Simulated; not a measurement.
# What PBE and MP2 cost for ZrH2O2IF

ZrH2O2IF (SMILES [OH][Zr]([OH])([F])[I]) has 7 atoms, and is taken here as neutral and with spin multiplicity 3, which need not be its ground state. A run at the MP2/def2-SVP level (109 basis functions) took 2.0 min, on 1 thread of an Arm Neoverse V1. Every run below took under ten minutes.

Neighbour distances: Zr–I 2.75 Å, Zr–F 1.90 Å, Zr–O 1.90 Å, O–H 0.95 Å. Single points, run with an electronic-structure code. Settings: def2-SVP (109 functions); unrestricted; core potential. Hardware for each run: 1 thread of an Arm Neoverse V1.
- PBE: 5.5 min; energy −595.89625 hartree
- SVWN5: 75 s; energy −593.92765 hartree
- HF: 95 s; energy −593.42050 hartree
- MP2 (7 frozen orbitals): 2.0 min; energy −594.31737 hartree, correlation energy −0.89687 hartree

No ratio to PBE is drawn for MP2, because of searches for a lower state.

The MP2 run was launched with `dft run run.yaml --threads 1 --pin off --max-ram 2610MiB --events-out events.jsonl --progress --plain --runs-dir runs`.

Times are wall-clock times, each measured once on a host shared with other jobs, which makes it rough. The times of the program are those of a development build of December 2026. Unless noted, its times include a search for a lower state from other starts. Results belong to these settings; their convergence is not shown here.
